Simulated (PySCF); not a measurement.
# Timings for C2H8AsB: HF, CCSD and more

C2H8AsB (SMILES C=C[BH2-][AsH3+]) has 12 atoms, and is taken here as neutral and with spin multiplicity 1. A run at the CCSD/6-31G** level (114 basis functions) needed 55 s in PySCF, on 1 thread of an Intel Xeon at 2.7 GHz. Every run below took under five minutes.

Neighbour distances include: B–As 2.12 Å, C–C 1.32 Å, B–C 1.59 Å, As–H 1.48 to 1.49 Å. Single points, computed with PySCF 2.14.0. Each run used 1 thread of an Intel Xeon at 2.7 GHz.

| Method | Basis | Energy (hartree) | Correlation energy (hartree) | HOMO–LUMO gap (eV) | Dipole (D) | Wall time | Notes |
| --- | --- | --- | --- | --- | --- | --- | --- |
| HF | def2-SVP (114 functions) | −2338.85462 | – | 13.12 | 3.46 | 17 s | also forces |
| B3LYP | 6-31G** (114 functions) | −2341.44906 | – | 6.71 | 3.31 | 73 s | also forces |
| PBE0 | def2-SVP (114 functions) | −2340.92335 | – | 7.09 | 3.44 | 70 s | also forces |
| ωB97X | def2-SVP (114 functions) | −2341.34279 | – | 11.63 | 3.50 | 2.1 min | also forces |
| CCSD | 6-31G** (114 functions) | −2339.60731 | −0.69224 | – | – | 55 s | 12 frozen orbitals |

With matching settings and hardware, PBE0/def2-SVP took about 4.0 times as long as HF/def2-SVP. No ratio to HF/def2-SVP is drawn for B3LYP/6-31G** or CCSD/6-31G**, since the runs differ in settings.

The CCSD/6-31G** run was launched with `OMP_NUM_THREADS=1 python run.py`.

Each time is the wall time of a single run on a shared host, where other jobs can slow it. Results belong to these settings; their convergence is not shown here.
